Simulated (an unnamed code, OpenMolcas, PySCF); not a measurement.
C2H6BFO: results and run times by method

C2H6BFO (SMILES COB(C)F) has 11 atoms, and is taken here as neutral and with spin multiplicity 1. A run at the CCSD(T)/def2-TZVPP level (239 basis functions) needed 2.6 min in the unnamed code, on 4 threads of an Arm Neoverse V1. Every run below took under ten minutes.

Neighbour distances include: C–O 1.41 Å, B–F 1.33 Å, B–O 1.35 Å, B–C 1.57 Å. Single points, run with the unnamed code. Each one ran with 4 threads of an Arm Neoverse V1.

Method     Basis                       Energy (hartree)  Correlation energy (hartree)  HOMO–LUMO gap (eV)  Dipole (D)  Wall time  Notes
BLYP-D4    def2-TZVPP (239 functions)  −279.90634        –                             7.41                –           1.9 s
revPBE-D4  def2-TZVPP (239 functions)  −279.89581        –                             7.45                –           1.9 s
B97M-V     def2-TZVPP (239 functions)  −279.92752        –                             8.09                –           8.5 s
r²SCAN-D4  def2-TZVPP (239 functions)  −279.82819        –                             8.16                2.72        4.3 s      also forces
HF         def2-SVPD (154 functions)   −278.13496        –                             –                   –           0.55 s
HSE06-D4   def2-TZVPP (239 functions)  −279.65137        –                             9.07                –           2.7 s
PBE0-D4    def2-TZVPP (239 functions)  −279.66594        –                             9.84                –           2.4 s
ωB97X-V    def2-TZVPP (239 functions)  −279.88427        –                             14.06               –           6.5 s
B2PLYP     def2-TZVPP (239 functions)  −279.77088        –                             –                   –           4.4 s      5 frozen orbitals
MP2        def2-QZVPP (465 functions)  −279.47032        −1.00329                      –                   –           23 s       5 frozen orbitals
RPA@PBE    def2-TZVPP (239 functions)  −279.89129        −1.49132                      –                   –           4.9 s      5 frozen orbitals
CCSD(T)    def2-TZVPP (239 functions)  −279.45198        −0.99805                      –                   –           2.6 min    5 frozen orbitals

On like hardware and at like settings, B2PLYP/def2-TZVPP took about 2.3 times as long as BLYP-D4/def2-TZVPP, RPA@PBE/def2-TZVPP about 2.5 times and CCSD(T)/def2-TZVPP about 80 times. No ratio to BLYP-D4/def2-TZVPP is drawn for r²SCAN-D4/def2-TZVPP or MP2/def2-QZVPP, since the runs differ in settings.

Neighbour distances include: C–O 1.41 Å, B–F 1.33 Å, B–O 1.35 Å, B–C 1.57 Å. Single points, run with PySCF 2.14.0.

Method   Basis                         Energy (hartree)  Correlation energy (hartree)  HOMO–LUMO gap (eV)  Dipole (D)  Hardware                   Notes
PBE      def2-SVP (100 functions)      −279.30980        –                             7.45                2.67        1 thread, Arm Neoverse V1
r²SCAN   def2-SVP (100 functions)      −279.49253        –                             8.24                2.81        1 thread, Arm Neoverse V1
B3LYP    def2-SVP (100 functions)      −279.65069        –                             9.59                2.81        1 thread, Arm Neoverse V1
MP2      ANO-RCC-VDZP (100 functions)  −279.37339        −0.75976                      –                   –           1 thread, Arm Neoverse N1  5 frozen orbitals; sfX2C
CCSD(T)  def2-SVP (100 functions)      −278.91873        −0.79654                      –                   –           1 thread, Arm Neoverse V1  5 frozen orbitals

The geometry is the same as just above. Single points, computed with OpenMolcas 26.06. Settings: def2-SVP (100 functions). Each run used 1 thread of an AMD EPYC 7R43 (Zen 3).

Method   Energy (hartree)  Correlation energy (hartree)  HOMO–LUMO gap (eV)  Dipole (D)  Notes
PBE      −279.30980        –                             7.45                2.67        also forces
r²SCAN   −279.49253        –                             8.24                2.81        also forces
HF       −278.12219        –                             17.39               3.20        also forces
B3LYP    −279.65069        –                             9.59                2.81        also forces
B2PLYP   −279.37835        –                             –                   –           5 frozen orbitals
MP2      −278.85688        −0.73469                      –                   –           5 frozen orbitals
CCSD(T)  −278.91873        −0.79654                      –                   –           5 frozen orbitals; Cholesky decomposition

The CCSD(T)/def2-TZVPP run was launched with:
    dft run in.yaml --threads 4 --pin off --events-out ev --progress --plain --max-ram 10444MiB

Times are wall-clock times, each measured once on a shared host, where other jobs can slow it. The unnamed code was a development build of December 2026, and later builds may differ in speed. Unless noted, its times include a search for a lower state from other starts. Results belong to these settings; their convergence is not shown here.
